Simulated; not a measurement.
# What PBE and CCSD(T) cost for C3H14BNO3Si

C3H14BNO3Si has 23 atoms, and is taken here as neutral and with spin multiplicity 1. A run at the CCSD(T)/def2-TZVPP level took 35 s, on one NVIDIA H100 GPU and 4 threads of an AMD EPYC 7R13 (Zen 3). Every run below took under a minute.

Neighbour distances include: Si–N 1.85 Å, C–O 1.39 to 1.40 Å, B–O 1.41 to 1.47 Å, B–N 1.68 Å. Single points, computed with an electronic-structure code. Settings: def2-TZVPP. Each one ran with one NVIDIA H100 GPU and 4 threads of an AMD EPYC 7R13 (Zen 3).

| Method | Energy (hartree) | Dipole (D) | Wall time | Notes |
| --- | --- | --- | --- | --- |
| PBE-D4 | −717.16604 | 1.60 | 6.6 s | also forces |
| r²SCAN-D4 | −717.57126 | 1.64 | 7.1 s | also forces |
| B3LYP-D4 | −717.89491 | 1.67 | 5.5 s | also forces |
| PBE0-D4 | −717.22881 | 1.69 | 5.8 s | also forces |
| ωB97M-V | −717.63168 | 1.69 | 7.8 s | also forces |
| B2PLYP | −717.37272 | – | 7.0 s |  |
| MP2 | −716.42657 | – | 5.3 s |  |
| CCSD(T) | −716.56574 | – | 35 s |  |

No ratio to PBE-D4 is drawn for the higher levels, because of different settings or a GPU on a shared host.

Times are wall-clock times, each measured once on a shared host, where other jobs can slow it. Other jobs may have used the GPU too. The times of the program are those of a development build of December 2026. Unless noted, its times include a search for a lower state from other starts. The results hold for the settings shown, and need not be converged.
